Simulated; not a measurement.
# Timings for CH5GaSe: ωB97 and ωB97X

CH5GaSe has 8 atoms, and is taken here with a charge of +1 and with spin multiplicity 2. A run at the ωB97X/aug-pcseg-2 level (279 basis functions) needed 1.8 min, on 4 threads of an Arm Neoverse V1. Every run below took under five minutes.

Neighbour distances: Ga–Se 2.31 Å, C–Se 1.96 Å, Ga–H 1.56 to 1.57 Å, C–H 1.09 Å. Single point, computed with an electronic-structure code. Settings: aug-pcseg-2 (279 functions); unrestricted. ωB97X took 1.8 min on 4 threads of an Arm Neoverse V1. Result: energy −4367.38669 hartree.

Another geometry was used too. Neighbour distances: Ga–Se 2.35 Å, C–Se 2.10 Å, Ga–H 1.52 to 1.57 Å, C–H 1.01 to 1.19 Å. The geometry need not be a minimum. Single point, run with an electronic-structure code. Settings: cc-pVTZ (186 functions); unrestricted. ωB97 took 15 s on 4 threads of an Arm Neoverse V1. Result: energy −4367.57780 hartree.

The ωB97X/aug-pcseg-2 run was launched with `dft run in.yaml --threads 4 --pin off --events-out ev --progress --plain --max-ram 10444MiB`.

Each time is the wall time of a single run on a shared host, where other jobs can slow it. The program was a development build of December 2026, and later builds may differ in speed. Unless noted, its times include a search for a lower state from other starts. The results hold for the settings shown, and need not be converged.
